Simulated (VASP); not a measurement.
# What PBE and PBE0 cost for B16P16F

The system is a supercell of composition B16P16F. A run at the PBE0 level (33 atoms, 1×1×1 k mesh) finished in 84 s in VASP, on one NVIDIA H100 GPU and 1 MPI rank on an AMD EPYC 7R13 (Zen 3). Every run below took under five minutes.

Cell: 33 atoms, edges of 7.878 Å, angles of 109.5°, 11.40 Å³ per atom. Single points with forces, stress and populations, run with VASP 6.6.1. Settings: plane waves to 520 eV with PAW (B, F, P); a 1×1×1 k mesh; spin-polarised; total moment held.

| Method | Pressure (GPa) | Largest force (eV/Å) | Net moment (μB) | Wall time | Hardware | Notes |
| --- | --- | --- | --- | --- | --- | --- |
| PBE | 6.9 | 0.014 | 1.00 | 2.6 min | 1 MPI rank, AMD EPYC (Zen 5) |  |
| PBE0 | 3.1 | 0.069 | 1.00 | 84 s | 1 × NVIDIA H100 + 1 MPI rank, AMD EPYC 7R13 (Zen 3) | PRECFOCK = Fast |

No ratio is drawn from the two times, since the runs differ in hardware and settings. The time of PBE0 includes a first step with PBE, which took 41 s. A busy host probably lengthened the run of PBE0.

Each step of the PBE0 run was launched with `mpirun -np 1 vasp_gam > vasp.out`.

Times are wall-clock times, each measured once on a host shared with other jobs, which makes it rough. Other jobs may have used the GPU too. The 1×1×1 mesh is coarse, and a denser one would cost more. The results hold for the settings shown, and need not be converged.
